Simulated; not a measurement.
# The cost of calculations on C3HFSe

C3HFSe (SMILES Fc1cc1=[Se]) has 6 atoms, and is taken here as neutral and with spin multiplicity 1. A run at the CCSD(T)/def2-SVP level (93 basis functions) took 14 s, on 1 thread of an Arm Neoverse V1. Every run below took under a minute.

Neighbour distances: C–Se 1.78 Å, C–F 1.31 Å, C–C 1.33 to 1.45 Å, C–H 1.08 Å. Single points, computed with an electronic-structure code. Each one ran with 1 thread of an Arm Neoverse V1.
- MP2 (def2-TZVPP, 186 functions; 13 frozen orbitals): 7.2 s; energy −2614.38832 hartree, correlation energy −0.95400 hartree
- CCSD(T) (def2-SVP, 93 functions; 13 frozen orbitals): 14 s; energy −2613.70522 hartree, correlation energy −0.82605 hartree

No cost ratio is given, since the runs differ in settings.

Another geometry was used too. Neighbour distances: C–Se 1.73 Å, C–F 1.30 Å, C–C 1.33 to 1.46 Å, C–H 1.07 Å. Single point, computed with an electronic-structure code. Settings: def2-SVP (93 functions); no search from other starts. r²SCAN-D4 took 3.3 s on 1 thread of an Arm Neoverse V1. Result: energy −2615.62903 hartree.

The CCSD(T)/def2-SVP run was launched with `dft run input.yaml --threads 1 --pin off --max-ram 2610MiB --events-out events.jsonl --progress --plain --runs-dir runs`.

Times are wall-clock times, each measured once on a host shared with other jobs, which makes it rough. The program was a development build of December 2026, and later builds may differ in speed. Unless noted, its times include a search for a lower state from other starts. The results hold for the settings shown, and need not be converged.
